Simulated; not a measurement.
# The cost of calculations on C5H8OSi

C5H8OSi (SMILES C=CC([SiH3])=CC=O) has 15 atoms, and is taken here as neutral and with spin multiplicity 1. A run at the CCSD(T)/def2-SVP level (142 basis functions) took 29 s, on 2 threads of an Intel Xeon Platinum 8488C (Sapphire Rapids). Every run below took under a minute.

Neighbour distances include: Si–C 1.92 Å, C–O 1.22 Å, C–C 1.34 to 1.46 Å, Si–H 1.49 to 1.50 Å. Single points, run with an electronic-structure code. Hardware for each run: 2 threads of an Intel Xeon Platinum 8488C (Sapphire Rapids).
- MP2 (def2-TZVPP, 340 functions; 11 frozen orbitals): 14 s; energy −559.00415 hartree, correlation energy −1.15271 hartree
- CCSD(T) (def2-SVP, 142 functions; 11 frozen orbitals): 29 s; energy −558.48749 hartree, correlation energy −1.04184 hartree

No cost ratio is given, since the runs differ in settings.

Another geometry was used too. Neighbour distances include: Si–C 1.90 Å, C–O 1.21 Å, C–C 1.33 to 1.45 Å, Si–H 1.46 Å. Single point, computed with an electronic-structure code. Settings: def2-SVP (142 functions); no search from other starts. r²SCAN-D4 took 2.0 s on 2 threads of an Intel Xeon Platinum 8488C (Sapphire Rapids). Result: energy −559.52531 hartree, HOMO–LUMO gap 2.68 eV.

The CCSD(T)/def2-SVP run was launched with `dft run input.yaml --threads 2 --pin off --max-ram 5220MiB --events-out events.jsonl --progress --plain --runs-dir runs`.

Times are wall-clock times, each measured once on a host shared with other jobs, which makes it rough. The program was a development build of December 2026, and later builds may differ in speed. Unless noted, its times include a search for a lower state from other starts. Results belong to these settings; their convergence is not shown here.
